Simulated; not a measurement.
# CHGeNSb: results and run times by method

CHGeNSb (SMILES [N]1=[C]2[Sb][GeH]12) has 5 atoms, and is taken here as neutral and with spin multiplicity 2. A run at the r²SCAN-D4/def2-SVP level (91 basis functions) finished in 1.6 s, on 2 threads of an Intel Xeon 6975P-C (Granite Rapids). Every run below took under ten seconds.

Neighbour distances include: Ge–Sb 2.79 Å, C–Sb 2.06 Å, Ge–N 2.18 Å, Ge–C 2.30 Å. Single points, computed with an electronic-structure code. Settings: unrestricted. Hardware for each run: 2 threads of an Intel Xeon 6975P-C (Granite Rapids).
- r²SCAN-D4 (def2-SVP, 91 functions; no search from other starts; core potential): 1.6 s; energy −2410.36166 hartree
- HF (STO-3G, 56 functions): 1.0 s; energy −8394.78446 hartree

No cost ratio is given, since the runs differ in settings. ⟨S²⟩ of the unrestricted determinant reaches 0.92, against 0.75 for a pure spin state.

The r²SCAN-D4/def2-SVP run was launched with `dft run input.yaml --threads 2 --pin off --max-ram 4350MiB --events-out events.jsonl --progress --plain --runs-dir runs`.

Times are wall-clock times, each measured once on a shared host, where other jobs can slow it. The program was a development build of December 2026, and later builds may differ in speed. Unless noted, its times include a search for a lower state from other starts. Results belong to these settings; their convergence is not shown here.
